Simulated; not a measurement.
Timings for NaAs: PBE, full CI and more

NaAs has 2 atoms, and is taken here as neutral and with spin multiplicity 3, which need not be its ground state. A run at the full CI/cc-pVDZ level (45 basis functions) needed 16 s, on 1 thread of an AMD EPYC 7B13 (Zen 3). Every run below took under a minute.

Neighbour distances: Na–As 2.73 Å. The geometry need not be a minimum. Single points, computed with an electronic-structure code. Settings: cc-pVDZ (45 functions). Each run used 1 thread of an AMD EPYC 7B13 (Zen 3).

Method          Energy (hartree)  Correlation energy (hartree)  Dipole (D)  Wall time  Notes
BLYP            −2398.15642       –                             –           4.2 s      unrestricted
PBE             −2397.65181       –                             –           3.0 s      unrestricted
B97M-V          −2397.64587       –                             –           19 s       unrestricted
r²SCAN          −2398.06417       –                             6.59        8.0 s      unrestricted; also forces
HF              −2396.02687       –                             –           1.5 s      unrestricted
B3LYP           −2398.16134       –                             –           2.1 s      unrestricted
PBE0            −2397.73303       –                             6.56        2.7 s      unrestricted; also forces
ωB97M-V         −2397.96808       –                             7.09        12 s       unrestricted; also forces
PBE-QIDH        −2397.25723       –                             –           4.1 s      19 frozen orbitals; unrestricted
RPA@PBE         −2396.16169       −0.15110                      –           6.0 s      19 frozen orbitals; unrestricted
SC-NEVPT2(4,4)  −2396.10366       –                             –           2.2 s      frozen core; restricted open-shell
CCSD(T)         −2396.11942       −0.09255                      –           7.0 s      19 frozen orbitals; unrestricted; also forces
CCSDT           −2396.11987       −0.09783                      –           11 s       19 frozen orbitals; restricted open-shell; no search from other starts; also forces
CCSDT(Q)        −2396.12035       −0.09348                      –           12 s       19 frozen orbitals; unrestricted
full CI         −2396.12008       –                             –           16 s       19 frozen orbitals; restricted open-shell

No ratio to PBE is drawn for the higher levels, because of different settings or searches for a lower state. CCSDT(Q) lies 0.93 millihartree below CCSD(T). The T1 diagnostic reaches 0.045, so coupled cluster is less dependable here than usual.

Another geometry was used too. Neighbour distances: Na–As 2.17 Å. The geometry need not be a minimum. Single points, computed with an electronic-structure code. Settings: cc-pVDZ (45 functions); unrestricted. Each run used 1 thread of an AMD EPYC 7B13 (Zen 3).

Method  Energy (hartree)  Correlation energy (hartree)  Wall time  Notes
PBE     −2397.61056       –                             3.2 s
MP2     −2396.05132       −0.07364                      4.9 s      19 frozen orbitals; also forces

No ratio is drawn from the two times, since the runs differ in settings.

The full CI run was launched with:
    dft run in.yaml --threads 1 --pin off --events-out ev --progress --plain --max-ram 2393MiB

Times are wall-clock times, each measured once on a shared host, where other jobs can slow it. The times of the program are those of a development build of December 2026. Unless noted, its times include a search for a lower state from other starts. Results belong to these settings; their convergence is not shown here.
